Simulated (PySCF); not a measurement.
# C7H5F2 at 2 levels of theory: results, times and hardware

C7H5F2 (SMILES C#CC1(F)C=C[CH+]C1F) has 14 atoms, and is taken here with a charge of +1 and with spin multiplicity 1. An NMR calculation at the PBE0/pcSseg-1 level (178 basis functions) finished in 36 s in PySCF, on 1 thread of an Intel Xeon Platinum 8488C (Sapphire Rapids). Every run below took under a minute.

Neighbour distances: C–F 1.34 to 1.35 Å, C–C 1.20 to 1.61 Å, C–H 1.05 to 1.11 Å. NMR calculations with field gradients and a triplet excitation, run with PySCF 2.14.0 (with in-house routines). Settings: pcSseg-1 (178 functions); density fitting. Each run used 1 thread of an Intel Xeon Platinum 8488C (Sapphire Rapids).
- PBE0 (also fields on a grid): 36 s; mean C shielding 42.0 ppm, mean H shielding 23.72 ppm, HOMO–LUMO gap 3.20 eV
- WP04 (continuum solvent, dimethylsulfoxide): 30 s; mean C shielding 33.6 ppm, mean H shielding 24.06 ppm, HOMO–LUMO gap 2.79 eV

No ratio is drawn from the two times, since the runs differ in settings.

Each time is the wall time of a single run on a host shared with other jobs, which makes it rough. The results hold for the settings shown, and need not be converged.
